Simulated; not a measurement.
# The cost of calculations on Na8P

Na8P has 9 atoms, and is taken here with a charge of −1 and with spin multiplicity 1. A run at the CCSD(T)/def2-SVPD level (168 basis functions) took 4.5 min, on 4 threads of an Arm Neoverse V1, building on an earlier run.

Neighbour distances: Na–P 2.61 to 2.72 Å, Na–Na 3.42 to 4.07 Å. Single points, run with an electronic-structure code. Settings: no search from other starts. Each one ran with 4 threads of an Arm Neoverse V1.

| Method | Basis | Energy (hartree) | Correlation energy (hartree) | HOMO–LUMO gap (eV) | Wall time | Notes |
| --- | --- | --- | --- | --- | --- | --- |
| LDA | def2-TZVPD (323 functions) | −1631.84382 | – | 0.48 | 7.0 s | started from an earlier run |
| PBE-D4 | def2-TZVPD (323 functions) | −1638.77951 | – | 0.46 | 16 s | started from an earlier run; also forces |
| B97M-V | def2-TZVPD (323 functions) | −1639.43909 | – | 0.41 | 48 s | started from an earlier run |
| r²SCAN-D4 | def2-TZVPD (323 functions) | −1639.56402 | – | 0.52 | 28 s | started from an earlier run |
| HF | STO-3G (81 functions) | −1613.89647 | – | 3.29 | 0.60 s |  |
| LC-ωPBE | def2-TZVPD (323 functions) | −1639.14408 | – | 2.55 | 22 s | started from an earlier run |
| PBE0-D4 | def2-TZVPD (323 functions) | −1638.90710 | – | 1.02 | 31 s | started from an earlier run |
| MP2 | def2-TZVPD (323 functions) | −1637.26040 | −1.61711 | – | 36 s | 13 frozen orbitals; started from an earlier run |
| CCSD(T) | def2-SVPD (168 functions) | −1635.39181 | −0.32485 | – | 4.5 min | 13 frozen orbitals; started from an earlier run |

No ratio to PBE-D4/def2-TZVPD is drawn for the higher levels, since the runs differ in settings. The highest filled level lies above zero in at least one run, where the extra charge is then held only by the finite basis.

The CCSD(T)/def2-SVPD run was launched with `dft run in.yaml --threads 4 --pin off --events-out ev --progress --plain --max-ram 4787MiB`.

Times are wall-clock times, each measured once on a shared host, where other jobs can slow it. The times of the program are those of a development build of December 2026. Results belong to these settings; their convergence is not shown here.
